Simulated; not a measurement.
# C6H18AlP: results and run times by method

C6H18AlP has 26 atoms, and is taken here as neutral and with spin multiplicity 1. A run at the RPA@PBE/def2-TZVP level (368 basis functions) needed 16 s, on 4 threads of an Intel Xeon Platinum 8259CL (Cascade Lake), building on an earlier run.

Neighbour distances include: Al–P 2.57 Å, Al–C 1.99 Å, C–C 1.53 Å, P–H 1.42 Å. Single points, run with an electronic-structure code. Settings: def2-TZVPP. Hardware for each run: one NVIDIA H100 GPU and 4 threads of an AMD EPYC 7R13 (Zen 3).

| Method | Energy (hartree) | Dipole (D) | Wall time | Notes |
| --- | --- | --- | --- | --- |
| PBE-D4 | −822.73053 | 3.85 | 2.4 s | also forces |
| r²SCAN-D4 | −823.15966 | 4.02 | 2.5 s | also forces |
| B3LYP-D4 | −823.46026 | 4.00 | 4.8 s | also forces |
| PBE0-D4 | −822.83450 | 4.06 | 3.8 s | also forces |
| ωB97M-V | −823.16190 | 4.03 | 4.4 s | also forces |
| B2PLYP | −822.87719 | – | 3.3 s |  |
| MP2 | −821.77088 | – | 2.1 s |  |
| CCSD(T) | −821.93508 | – | 45 s |  |

No ratio to PBE-D4 is drawn for the higher levels, because of different settings or a GPU on a shared host.

Another geometry was used too. Neighbour distances include: Al–P 2.59 Å, Al–C 1.99 Å, C–C 1.53 Å, P–H 1.42 Å. Single points, computed with an electronic-structure code. Settings: def2-TZVP (368 functions); no search from other starts; started from an earlier run. Each one ran with 4 threads of an Intel Xeon Platinum 8259CL (Cascade Lake).

| Method | Energy (hartree) | Correlation energy (hartree) | HOMO–LUMO gap (eV) | Wall time | Notes |
| --- | --- | --- | --- | --- | --- |
| BLYP-D4 | −823.23973 | – | 4.25 | 6.0 s |  |
| RPA@PBE | −822.57021 | −2.21894 | – | 16 s | 16 frozen orbitals |

No ratio is drawn from the two times, because of a start from an earlier run.

The RPA@PBE/def2-TZVP run was launched with `dft run in.yaml --threads 4 --pin off --events-out ev --progress --plain --max-ram 6963MiB`.

Times are wall-clock times, each measured once on a host shared with other jobs, which makes it rough. Other jobs may have used the GPU too. The program was a development build of December 2026, and later builds may differ in speed. Unless noted, its times include a search for a lower state from other starts. Results belong to these settings; their convergence is not shown here.
